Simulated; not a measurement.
C2S2 at 2 levels of theory: results, times and hardware

C2S2 (SMILES C12=C3[S]1[S]23) has 4 atoms, and is taken here as neutral and with spin multiplicity 1. A run at the r²SCAN-D4/def2-SVP level (64 basis functions) took 0.32 s, on 2 threads of an AMD EPYC 9R45 (Zen 5). Every run below took under ten seconds.

Neighbour distances: S–S 2.05 Å, C–S 1.84 Å, C–C 1.49 Å. Single points, computed with an electronic-structure code. Each run used 2 threads of an AMD EPYC 9R45 (Zen 5).

Method     Basis                    Energy (hartree)  Wall time  Notes
r²SCAN-D4  def2-SVP (64 functions)  −871.96472        0.32 s     no search from other starts
HF         STO-3G (28 functions)    −860.88912        0.08 s

No cost ratio is given, since the runs differ in settings.

The r²SCAN-D4/def2-SVP run was launched with:
    dft run input.yaml --threads 2 --pin off --max-ram 4350MiB --events-out events.jsonl --progress --plain --runs-dir runs

Each time is the wall time of a single run on a shared host, where other jobs can slow it. The times of the program are those of a development build of December 2026. Unless noted, its times include a search for a lower state from other starts. Results belong to these settings; their convergence is not shown here.
